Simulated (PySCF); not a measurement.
How long does PBE0 take for C4H6O2?

C4H6O2 (SMILES CC(C=O)=CO) has 12 atoms, and is taken here as neutral and with spin multiplicity 1. An NMR calculation at the PBE0/pcSseg-1 level (132 basis functions) took 9.6 s in PySCF, on 1 thread of an Arm Neoverse V1. Every run below took under ten seconds.

Neighbour distances: C–O 1.21 to 1.34 Å, C–C 1.35 to 1.50 Å, O–H 0.96 Å, C–H 1.09 to 1.11 Å. NMR calculation, computed with PySCF 2.14.0 (with in-house routines). Settings: pcSseg-1 (132 functions); density fitting; continuum solvent, chloroform. PBE0 took 9.6 s on 1 thread of an Arm Neoverse V1. Result: mean C shielding 64.6 ppm, mean H shielding 26.89 ppm, HOMO–LUMO gap 5.58 eV.

Another geometry was used too. Neighbour distances: C–O 1.24 to 1.30 Å, C–C 1.37 to 1.50 Å, O–H 1.01 Å, C–H 1.10 to 1.11 Å. NMR calculation, run with PySCF 2.14.0 (with in-house routines). Settings: pcSseg-1 (132 functions); density fitting; continuum solvent, chloroform. PBE took 8.4 s on 1 thread of an Arm Neoverse V1. Result: mean C shielding 56.2 ppm, mean H shielding 24.87 ppm, HOMO–LUMO gap 3.33 eV.

Times are wall-clock times, each measured once on a host shared with other jobs, which makes it rough. The results hold for the settings shown, and need not be converged.
